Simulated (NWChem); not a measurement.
# C2H5F3OSi at 3 levels of theory: results, times and hardware

C2H5F3OSi (SMILES C[SiH2]OC(F)(F)F) has 12 atoms, and is taken here as neutral and with spin multiplicity 1. A run at the B3LYP/6-31G* level (119 basis functions) finished in 36 s in NWChem, on 1 thread of an AMD EPYC 9R14 (Zen 4). Every run below took under a minute.

Neighbour distances include: Si–O 1.69 Å, Si–C 1.85 Å, C–F 1.33 to 1.35 Å, C–O 1.32 Å. Single points with forces, computed with NWChem 7.3.0.

| Method | Basis | Energy (hartree) | HOMO–LUMO gap (eV) | Dipole (D) | Wall time | Hardware | Notes |
| --- | --- | --- | --- | --- | --- | --- | --- |
| BP86 | pcseg-1 (127 functions) | −743.45748 | 7.59 | 2.74 | 51 s | 1 thread, Intel Xeon Platinum 8488C (Sapphire Rapids) |  |
| HF | 3-21G (77 functions) | −736.86254 | 17.18 | 3.22 | 6.0 s | 1 thread, AMD EPYC 9R14 (Zen 4) |  |
| B3LYP | 6-31G* (119 functions) | −743.52111 | 9.43 | 2.53 | 36 s | 1 thread, AMD EPYC 9R14 (Zen 4) | Cartesian functions |

No ratio to BP86/pcseg-1 is drawn for B3LYP/6-31G*, since the runs differ in hardware and settings.

The B3LYP/6-31G* run was launched with `nwchem c2h5f3osi.nw > c2h5f3osi.out`.

Times are wall-clock times, each measured once on a host shared with other jobs, which makes it rough. The results hold for the settings shown, and need not be converged.
